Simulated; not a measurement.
# What PBE and BHLYP cost for WH2OClF5

WH2OClF5 has 10 atoms, and is taken here as neutral and with spin multiplicity 1. A geometry optimisation at the BHLYP/def2-SVP level (144 basis functions) finished in 1.7 min, on 4 threads of an Arm Neoverse V2.

Neighbour distances at the start: W–Cl 2.26 Å, W–F 1.82 to 1.85 Å, O–H 0.95 to 0.98 Å. No bond of normal length joins WClF5 and H2O, which come within 2.12 Å. Geometry optimisation, run with an electronic-structure code. Settings: def2-SVP (144 functions); core potential. BHLYP took 1.7 min on 4 threads of an Arm Neoverse V2. Result: energy −1102.20728 hartree, dipole 1.21 D.

Neighbour distances at the start: W–Cl 2.31 Å, W–F 1.86 to 1.87 Å, O–H 0.97 to 0.99 Å. No bond of normal length joins WClF5 and H2O, which come within 2.12 Å. Geometry optimisation, computed with an electronic-structure code. Settings: def2-SVP (144 functions); core potential. PBE took 32 s on 4 threads of an Arm Neoverse V1. Result: energy −1101.94201 hartree, dipole 2.16 D.

The BHLYP run was launched with `dft run input.yaml --threads 4 --pin off --max-ram 5120MiB --backend cpu --events-out ev --progress --plain --runs-dir out`.

Times are wall-clock times, each measured once on a shared host, where other jobs can slow it. The times of the program are those of a development build of December 2026. Unless noted, its times include a search for a lower state from other starts. The results hold for the settings shown, and need not be converged.
